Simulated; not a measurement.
# Mg5 at 3 levels of theory: results, times and hardware

Mg5 has 5 atoms, and is taken here with a charge of −1 and with spin multiplicity 2. A run at the PBE0/def2-TZVPD level (175 basis functions) needed 9.0 s, on 4 threads of an Intel Xeon at 2.6 GHz, building on an earlier run.

Neighbour distances: Mg–Mg 3.02 to 3.34 Å. Single points, computed with an electronic-structure code. Settings: def2-TZVPD (175 functions); unrestricted; no search from other starts; started from an earlier run. Hardware for each run: 4 threads of an Intel Xeon at 2.6 GHz.

| Method | Energy (hartree) | Wall time |
| --- | --- | --- |
| PBE | −999.82322 | 3.6 s |
| r²SCAN | −1000.28555 | 19 s |
| PBE0 | −999.90585 | 9.0 s |

No ratio to PBE is drawn for r²SCAN or PBE0, because of a start from an earlier run. The highest filled level lies above zero in at least one run, where the extra charge is then held only by the finite basis.

The PBE0 run was launched with `dft run in.yaml --threads 4 --pin off --events-out ev --progress --plain --max-ram 3916MiB`.

Each time is the wall time of a single run on a shared host, where other jobs can slow it. The times of the program are those of a development build of December 2026. The results hold for the settings shown, and need not be converged.
